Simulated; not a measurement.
CH3OSe: results and run times by method

CH3OSe has 6 atoms, and is taken here with a charge of +1 and with spin multiplicity 1. A run at the PBE0/def2-TZVPD level (161 basis functions) needed 7.8 s, on 1 thread of an Arm Neoverse V2.

Neighbour distances: C–Se 1.97 Å, C–O 1.39 Å, O–H 0.97 Å, C–H 1.10 to 1.11 Å. Single point, run with an electronic-structure code. Settings: def2-TZVPD (161 functions). PBE0 took 7.8 s on 1 thread of an Arm Neoverse V2. Result: energy −2515.90527 hartree.

Neighbour distances at the start: C–Se 1.81 Å, C–O 1.27 Å, O–H 0.97 Å, C–H 1.06 to 1.09 Å. Geometry optimisation, computed with an electronic-structure code. Settings: def2-SVP (75 functions). PBE-D4 took 38 s on 2 threads of an Intel Xeon Platinum 8259CL (Cascade Lake). Result: energy −2515.51518 hartree.

The PBE0/def2-TZVPD run was launched with:
    dft run input.yaml --threads 1 --pin off --max-ram 2610MiB --events-out events.jsonl --progress --plain --runs-dir runs

Each time is the wall time of a single run on a shared host, where other jobs can slow it. The times of the program are those of a development build of December 2026. Unless noted, its times include a search for a lower state from other starts. Results belong to these settings; their convergence is not shown here.
